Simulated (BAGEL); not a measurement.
What HF and B3LYP cost for B2NH4

B2NH4 has 7 atoms, and is taken here with a charge of +1 and with spin multiplicity 1. A run at the B3LYP/def2-SVPD level (92 basis functions) needed 6.3 s in BAGEL, on 1 thread of an Intel Xeon Platinum 8488C (Sapphire Rapids). Every run below took under ten seconds.

Neighbour distances: B–N 1.36 Å, B–H 1.20 Å. Single points, run with BAGEL 1.2.2. Settings: def2-SVPD (92 functions); density fitting with qzvpp-jkfit. Each run used 1 thread of an Intel Xeon Platinum 8488C (Sapphire Rapids).

Method  Energy (hartree)  HOMO–LUMO gap (eV)  Wall time
HF      −105.71159        11.99               0.71 s
B3LYP   −106.42805        4.59                6.3 s
PBE0    −106.26685        4.97                6.3 s

No ratio to HF is drawn for B3LYP or PBE0, because of a very short run.

The B3LYP run was launched with:
    BAGEL_NUM_THREADS=1 BAGEL calc.json > calc.out

Times are wall-clock times, each measured once on a shared host, where other jobs can slow it. Results belong to these settings; their convergence is not shown here.
